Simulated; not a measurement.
# Lu3S4 at 2 levels of theory: results, times and hardware

The system is a crystal of composition Lu3S4. A relaxation of cell and atoms at the r²SCAN level (7 atoms, 10×10×10 k mesh) needed 7.9 min, on 1 thread of an Arm Neoverse V1. Every run below took under ten minutes.

Starting cell: 7 atoms, space group I4/mmm, edges of 6.523 Å, angles of 131.6°, 131.6° and 70.8°, 21.71 Å³ per atom. Relaxations of cell and atoms, run with an electronic-structure code. Settings: a 10×10×10 k mesh; no spin polarisation. Each one ran with 1 thread of an Arm Neoverse V1.
- PBE (plane waves to 420 eV with PAW): 4.6 min; relaxed volume 22.08 Å³/atom, no gap
- r²SCAN (plane waves to 500 eV with PAW): 7.9 min; relaxed volume 21.82 Å³/atom, no gap

No ratio is drawn from the two times, since the runs differ in settings.

The r²SCAN run was launched with `dft run input.yaml --threads 1 --pin off --max-ram 2560MiB --backend cpu --events-out ev --progress --plain --runs-dir out`.

Each time is the wall time of a single run on a shared host, where other jobs can slow it. The times of the program are those of a development build of December 2026. The results hold for the settings shown, and need not be converged.
